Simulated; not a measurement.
# The cost of calculations on C3H10GeSi

C3H10GeSi (SMILES C=[CH][GeH2][SiH2]C) has 15 atoms, and is taken here as neutral and with spin multiplicity 1. A run at the CCSD(T)/def2-SVP level (142 basis functions) finished in 95 s, on 2 threads of an AMD EPYC (Zen 3). Every run below took under five minutes.

Neighbour distances include: Ge–Si 2.40 Å, Ge–C 1.96 Å, Si–C 1.90 Å, C–C 1.35 Å. Single points, computed with an electronic-structure code. Hardware for each run: 2 threads of an AMD EPYC (Zen 3).
- MP2 (def2-TZVPP, 323 functions; 17 frozen orbitals): 45 s; energy −2484.65628 hartree, correlation energy −0.89534 hartree
- CCSD(T) (def2-SVP, 142 functions; 17 frozen orbitals): 95 s; energy −2484.10633 hartree, correlation energy −0.84200 hartree

No ratio is drawn from the two times, since the runs differ in settings.

Another geometry was used too. Neighbour distances include: Ge–Si 2.35 Å, Ge–C 1.95 Å, Si–C 1.90 Å, C–C 1.32 Å. Single point, computed with an electronic-structure code. Settings: def2-SVP (142 functions); no search from other starts. r²SCAN-D4 took 7.8 s on 2 threads of an AMD EPYC (Zen 3). Result: energy −2486.25731 hartree, HOMO–LUMO gap 5.70 eV.

The CCSD(T)/def2-SVP run was launched with `dft run input.yaml --threads 2 --pin off --max-ram 5220MiB --events-out events.jsonl --progress --plain --runs-dir runs`.

Times are wall-clock times, each measured once on a shared host, where other jobs can slow it. The times of the program are those of a development build of December 2026. Unless noted, its times include a search for a lower state from other starts. The results hold for the settings shown, and need not be converged.
